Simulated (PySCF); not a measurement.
# What OLYP and PBE0 cost for C5H7NO2

C5H7NO2 (SMILES C=COC=CNC=O) has 15 atoms, and is taken here as neutral and with spin multiplicity 1. An NMR calculation at the PBE0/pcSseg-1 level (171 basis functions) finished in 42 s in PySCF, on 1 thread of an Arm Neoverse N1. Every run below took under a minute.

Neighbour distances include: C–O 1.20 to 1.37 Å, C–N 1.35 to 1.39 Å, C–C 1.32 to 1.33 Å, N–H 1.01 Å. NMR calculations with field gradients, computed with PySCF 2.14.0 (with in-house routines). Settings: pcSseg-1 (171 functions); density fitting. Each one ran with 1 thread of an Arm Neoverse N1.
- OLYP (also a triplet excitation): 36 s; mean C shielding 60.0 ppm, mean H shielding 25.65 ppm, HOMO–LUMO gap 3.91 eV
- PBE0 (also fields on a grid): 42 s; mean C shielding 56.0 ppm, mean H shielding 25.54 ppm, HOMO–LUMO gap 5.93 eV
- X3LYP: 32 s; mean C shielding 50.6 ppm, mean H shielding 25.70 ppm, HOMO–LUMO gap 5.65 eV

No ratio to OLYP is drawn for PBE0 or X3LYP, since the runs differ in settings.

Each time is the wall time of a single run on a shared host, where other jobs can slow it. The results hold for the settings shown, and need not be converged.
